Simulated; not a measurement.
C3H9NdS3 at 5 levels of theory: results, times and hardware

C3H9NdS3 has 16 atoms, and is taken here as neutral and with spin multiplicity 4, which need not be its ground state. A run at the MP2/def2-SVP level (219 basis functions) needed 47 s, on 4 threads of an AMD EPYC 7R43 (Zen 3), building on an earlier run. Every run below took under ten minutes.

Neighbour distances include: Nd–S 2.63 to 2.65 Å, Nd–C 3.00 to 3.07 Å, C–S 1.83 to 1.84 Å, Nd–H 2.51 to 2.59 Å. Single points, run with an electronic-structure code. Settings: unrestricted; no search from other starts; core potential. Each one ran with 4 threads of an AMD EPYC 7R43 (Zen 3).

Method     Basis                       Energy (hartree)  Correlation energy (hartree)  Dipole (D)  Wall time  Notes
PBE-D4     def2-SVP (219 functions)    −1874.65462       –                             –           39 s       started from an earlier run
r²SCAN-D4  def2-TZVP (351 functions)   −1875.82994       –                             1.87        6.4 min    started from an earlier run; also forces
PBE0-D4    def2-SVP (219 functions)    −1874.73364       –                             –           75 s       started from an earlier run
B2PLYP     def2-mTZVP (219 functions)  −1874.94436       –                             –           3.3 min    22 frozen orbitals
MP2        def2-SVP (219 functions)    −1872.46062       −1.67654                      –           47 s       22 frozen orbitals; started from an earlier run

No ratio to PBE-D4/def2-SVP is drawn for the higher levels, because of different settings or a start from an earlier run.

The MP2/def2-SVP run was launched with:
    dft run in.yaml --threads 4 --pin off --events-out ev --progress --plain --max-ram 9574MiB

Each time is the wall time of a single run on a host shared with other jobs, which makes it rough. The program was a development build of December 2026, and later builds may differ in speed. Results belong to these settings; their convergence is not shown here.
